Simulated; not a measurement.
# CdGa63As64: results and run times by method

The system is a supercell of composition CdGa63As64 with a charge of +1 per cell. A run at the HSE06 level (128 atoms, 1×1×1 shifted k mesh) took 5.9 min, on one NVIDIA GB200 GPU and 8 threads of an Arm Neoverse V2.

Cell: 128 atoms, edges of 16.009 Å, angles of 60°, 22.67 Å³ per atom. Single points with forces, populations and analysis of states, run with an electronic-structure code. Settings: a 1×1×1 shifted k mesh; no spin polarisation; symmetry off. Each one ran with one NVIDIA GB200 GPU and 8 threads of an Arm Neoverse V2.

| Method | Basis | Gap (eV) | Largest force (eV/Å) | Wall time |
| --- | --- | --- | --- | --- |
| r²SCAN | PAW, 500 eV | none | 0.143 | 17 s |
| HSE06 | PAW, 420 eV | – | 0.148 | 5.9 min |

No ratio is drawn from the two times, since the runs differ in settings. At one k point in this cell, the results of HSE06 may be off.

The HSE06 run was launched with `dft run in.yaml --threads 8 --pin off --max-ram 118750MiB --runs-dir r --events-out ev --progress --plain --backend cuda --devices 0, --max-vram 170GiB`.

Each time is the wall time of a single run on a shared host, where other jobs can slow it. Other jobs may have used the GPU too. The program was a development build of December 2026, and later builds may differ in speed. The 1×1×1 mesh is coarse, and a denser one would cost more. The results hold for the settings shown, and need not be converged.
